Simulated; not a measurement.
The cost of calculations on C4H4F2S

C4H4F2S (SMILES C=C1SCC1(F)F) has 11 atoms, and is taken here as neutral and with spin multiplicity 1. A run at the CCSD(T)/def2-SVP level (122 basis functions) finished in 34 s, on 2 threads of an Arm Neoverse V1. Every run below took under a minute.

Neighbour distances: C–S 1.78 to 1.86 Å, C–F 1.36 Å, C–C 1.33 to 1.54 Å, C–H 1.09 to 1.10 Å. Single points, computed with an electronic-structure code. Each one ran with 2 threads of an Arm Neoverse V1.

Method   Basis                       Energy (hartree)  Correlation energy (hartree)  Wall time  Notes
MP2      def2-TZVPP (284 functions)  −751.62531        −1.30542                      14 s       11 frozen orbitals
CCSD(T)  def2-SVP (122 functions)    −750.85807        −1.10160                      34 s       11 frozen orbitals

No cost ratio is given, since the runs differ in settings.

Another geometry was used too. Neighbour distances: C–S 1.77 to 1.83 Å, C–F 1.36 Å, C–C 1.32 to 1.53 Å, C–H 1.07 to 1.09 Å. Single point, run with an electronic-structure code. Settings: def2-SVP (122 functions); no search from other starts. r²SCAN-D4 took 2.9 s on 2 threads of an Arm Neoverse V1. Result: energy −752.07317 hartree.

The CCSD(T)/def2-SVP run was launched with:
    dft run input.yaml --threads 2 --pin off --max-ram 4350MiB --events-out events.jsonl --progress --plain --runs-dir runs

Times are wall-clock times, each measured once on a host shared with other jobs, which makes it rough. The times of the program are those of a development build of December 2026. Unless noted, its times include a search for a lower state from other starts. The results hold for the settings shown, and need not be converged.
